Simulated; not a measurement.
CH5ClGeSe at 11 levels of theory: results, times and hardware

CH5ClGeSe (SMILES C[Se][GeH2][Cl]) has 9 atoms, and is taken here as neutral and with spin multiplicity 1. A run at the CCSD(T)/def2-TZVPP level (239 basis functions) took 1.9 min, on 4 threads of an Intel Xeon Platinum 8581C (Emerald Rapids). Every run below took under five minutes.

Neighbour distances include: Ge–Se 2.33 Å, Ge–Cl 2.16 Å, C–Se 1.96 Å, Ge–H 1.53 to 1.54 Å. Single points, computed with an electronic-structure code. Each one ran with 4 threads of an Intel Xeon Platinum 8581C (Emerald Rapids).

Method      Basis                       Energy (hartree)  Correlation energy (hartree)  HOMO–LUMO gap (eV)  Dipole (D)  Wall time  Notes
LDA         def2-TZVPP (239 functions)  −4971.50019       –                             4.03                –           1.1 s
revPBE-D4   def2-TZVPP (239 functions)  −4979.53212       –                             4.20                –           1.7 s
B97M-V      def2-TZVPP (239 functions)  −4979.02486       –                             4.75                –           5.5 s
r²SCAN-D4   def2-TZVPP (239 functions)  −4979.89433       –                             4.65                1.79        3.5 s      also forces
HSE06-D4    def2-TZVPP (239 functions)  −4979.22074       –                             5.41                –           3.3 s
PBE0-D4     def2-TZVPP (239 functions)  −4979.22791       –                             6.17                –           3.0 s
r²SCAN0-D4  def2-TZVPP (239 functions)  −4979.86278       –                             6.48                –           4.0 s
B2PLYP      def2-TZVPP (239 functions)  −4979.04893       –                             –                   –           4.5 s      24 frozen orbitals
MP2         def2-QZVPP (455 functions)  −4977.18654       −1.49433                      –                   –           20 s       24 frozen orbitals
RPA@PBE     def2-TZVPP (239 functions)  −4976.95276       −1.43382                      –                   –           3.9 s      24 frozen orbitals
CCSD(T)     def2-TZVPP (239 functions)  −4976.55935       −0.97106                      –                   –           1.9 min    24 frozen orbitals

On like hardware and at like settings, B2PLYP/def2-TZVPP took about 3.9 times as long as LDA/def2-TZVPP, RPA@PBE/def2-TZVPP about 3.4 times and CCSD(T)/def2-TZVPP about 97 times. No ratio to LDA/def2-TZVPP is drawn for r²SCAN-D4/def2-TZVPP or MP2/def2-QZVPP, since the runs differ in settings.

The CCSD(T)/def2-TZVPP run was launched with:
    dft run in.yaml --threads 4 --pin off --events-out ev --progress --plain --max-ram 10444MiB

Each time is the wall time of a single run on a shared host, where other jobs can slow it. The times of the program are those of a development build of December 2026. Unless noted, its times include a search for a lower state from other starts. The results hold for the settings shown, and need not be converged.
